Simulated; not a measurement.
# CuSnSi2H2: results and run times by method

CuSnSi2H2 has 6 atoms, and is taken here as neutral and with spin multiplicity 2. A run at the CCSD(T)/def2-SVP level (103 basis functions) finished in 58 s, on 2 threads of an Intel Xeon 6975P-C (Granite Rapids). Every run below took under five minutes.

Neighbour distances include: Cu–Sn 2.49 Å, Sn–Si 2.61 to 2.94 Å, Cu–Si 2.32 Å, Si–Si 2.35 Å. Single points, computed with an electronic-structure code. Settings: unrestricted; core potential. Each run used 2 threads of an Intel Xeon 6975P-C (Granite Rapids).

| Method | Basis | Energy (hartree) | Correlation energy (hartree) | Dipole (D) | Wall time | Notes |
| --- | --- | --- | --- | --- | --- | --- |
| PBE0 | def2-TZVPD (208 functions) | −2434.53701 | – | 2.76 | 22 s | also forces |
| MP2 | def2-TZVPP (226 functions) | −2432.69081 | −1.40975 | – | 97 s | 19 frozen orbitals |
| CCSD(T) | def2-SVP (103 functions) | −2431.55086 | −0.70644 | – | 58 s | 19 frozen orbitals |

No ratio to PBE0/def2-TZVPD is drawn for MP2/def2-TZVPP or CCSD(T)/def2-SVP, since the runs differ in settings. ⟨S²⟩ of the unrestricted determinant reaches 0.95, against 0.75 for a pure spin state.

The CCSD(T)/def2-SVP run was launched with `dft run input.yaml --threads 2 --pin off --max-ram 4350MiB --events-out events.jsonl --progress --plain --runs-dir runs`.

Each time is the wall time of a single run on a shared host, where other jobs can slow it. The times of the program are those of a development build of December 2026. Unless noted, its times include a search for a lower state from other starts. The results hold for the settings shown, and need not be converged.
